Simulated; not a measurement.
# Timings for C12H22: SVWN5 and CCSD(T)

C12H22 has 34 atoms, and is taken here with a charge of −1 and with spin multiplicity 2. A run at the CCSD(T)/6-31G* level (212 basis functions) needed 2.6 min, on one NVIDIA H100 GPU and 11 threads of an AMD EPYC 7R13 (Zen 3). Every run below took under five minutes.

Neighbour distances: C–C 1.19 to 1.87 Å, C–H 0.69 to 1.28 Å. No bond of normal length joins its 6 pieces, which come within 1.34 Å. The geometry need not be a minimum. Single point, run with an electronic-structure code. Settings: 6-31G* (212 functions); unrestricted. CCSD(T) (12 frozen orbitals) took 2.6 min on one NVIDIA H100 GPU and 11 threads of an AMD EPYC 7R13 (Zen 3). Result: energy −467.47341 hartree, correlation energy −1.85696 hartree.

Another geometry was used too. Neighbour distances: C–C 1.52 to 1.54 Å, C–H 1.09 to 1.10 Å. Single point with forces, computed with an electronic-structure code. Settings: cc-pVDZ (278 functions); unrestricted. SVWN5 took 23 s on one NVIDIA H100 GPU and 11 threads of an AMD EPYC 7R13 (Zen 3). Result: energy −466.03529 hartree.

A busy host probably lengthened the run of SVWN5.

The CCSD(T)/6-31G* run was launched with `dft run in.yaml --threads 11 --pin off --events-out ev --progress --plain --max-ram 174080MiB --backend cuda --devices 0, --max-vram 75GiB`.

Each time is the wall time of a single run on a host shared with other jobs, which makes it rough. The program was a development build of December 2026, and later builds may differ in speed. Unless noted, its times include a search for a lower state from other starts. The results hold for the settings shown, and need not be converged.
